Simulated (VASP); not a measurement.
Timings for AcSb: PBE, HSE06 and more

The system is a crystal of composition AcSb. A run at the HSE06 level (4 atoms, 4×4×4 k mesh) took 60 min in VASP, with 1 MPI rank on an AMD EPYC (Zen 5).

Cell: 4 atoms, space group P6_3/mmc, edges of 5.756, 5.756 and 6.739 Å, angles of 90°, 90° and 120°, 48.35 Å³ per atom. Single points with forces and stress, run with VASP 6.6.1. Settings: no spin polarisation.

Method  Basis                 k mesh  Gap (eV)  Pressure (GPa)  Wall time  Hardware                      Notes
PBE     PAW (Ac, Sb), 500 eV  8×8×6   0.15      −0.1            4.2 min    1 MPI rank, AMD EPYC (Zen 3)
r²SCAN  PAW (Ac, Sb), 800 eV  8×8×6   0.44      −0.1            22 min     1 MPI rank, AMD EPYC (Zen 5)  also fields on a grid
HSE06   PAW (Ac, Sb), 400 eV  4×4×4   0.73      −0.7            60 min     1 MPI rank, AMD EPYC (Zen 5)

No ratio to PBE is drawn for r²SCAN or HSE06, since the runs differ in hardware and settings. The times of r²SCAN and HSE06 include a first step with PBE, which took 4.6 min and 33 s.

Each step of the HSE06 run was launched with:
    mpirun -np 1 vasp_std > vasp.out

Times are wall-clock times, each measured once on a shared host, where other jobs can slow it. Gaps are read on the k mesh, which can miss the band edges. The results hold for the settings shown, and need not be converged.
